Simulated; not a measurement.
# The cost of calculations on SiH3Te

SiH3Te has 5 atoms, and is taken here with a charge of +1 and with spin multiplicity 1. A run at the CCSD(T)/def2-TZVPP level (134 basis functions) took 14 s, on 2 threads of an Arm Neoverse V1. Every run below took under a minute.

Neighbour distances: Si–Te 2.70 Å, Te–H 1.66 Å, Si–H 1.52 Å. Single points, run with an electronic-structure code. Settings: def2-TZVPP (134 functions); core potential. Hardware for each run: 2 threads of an Arm Neoverse V1.

| Method | Energy (hartree) | Correlation energy (hartree) | HOMO–LUMO gap (eV) | Wall time | Notes |
| --- | --- | --- | --- | --- | --- |
| PBE-D4 | −558.83245 | – | – | 1.1 s |  |
| r²SCAN-D4 | −559.05816 | – | – | 2.3 s |  |
| B3LYP-D4 | −559.10806 | – | – | 1.5 s |  |
| PBE0-D4 | −558.87495 | – | 4.11 | 1.4 s |  |
| ωB97M-V | −558.92978 | – | – | 5.5 s |  |
| CCSD(T) | −557.95903 | −0.58667 | – | 14 s | 9 frozen orbitals |

At the same numerical settings on the same kind of machine, r²SCAN-D4 took about 2.1 times as long as PBE-D4, ωB97M-V about 5.0 times and CCSD(T) about 13 times.

The CCSD(T) run was launched with `dft run in.yaml --threads 2 --pin off --events-out ev --progress --plain --max-ram 4352MiB`.

Times are wall-clock times, each measured once on a host shared with other jobs, which makes it rough. The times of the program are those of a development build of December 2026. Unless noted, its times include a search for a lower state from other starts. Results belong to these settings; their convergence is not shown here.
